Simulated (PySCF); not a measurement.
What ωB97X and PBE0 cost for C3H7O

C3H7O (SMILES C=C[OH+]C) has 11 atoms, and is taken here with a charge of +1 and with spin multiplicity 1. An NMR calculation at the PBE0/pcSseg-1 level (103 basis functions) took 4.0 s in PySCF, on 1 thread of an Arm Neoverse V2.

Neighbour distances: C–O 1.44 to 1.47 Å, C–C 1.32 Å, O–H 0.98 Å, C–H 1.09 to 1.10 Å. NMR calculation, computed with PySCF 2.14.0 (with in-house routines). Settings: pcSseg-1 (103 functions); density fitting. PBE0 took 4.0 s on 1 thread of an Arm Neoverse V2. Result: mean C shielding 72.7 ppm, mean H shielding 25.58 ppm, HOMO–LUMO gap 8.26 eV.

The geometry is the same as above. Single point, run with PySCF 2.14.0 (with in-house routines). Settings: def2-TZVP (166 functions); density fitting; continuum solvent, 1,4-dioxane. ωB97X-D3(BJ) took 4.6 s on 1 thread of an Arm Neoverse V2. Result: energy −193.62087 hartree, HOMO–LUMO gap 12.98 eV.

Times are wall-clock times, each measured once on a host shared with other jobs, which makes it rough. The results hold for the settings shown, and need not be converged.
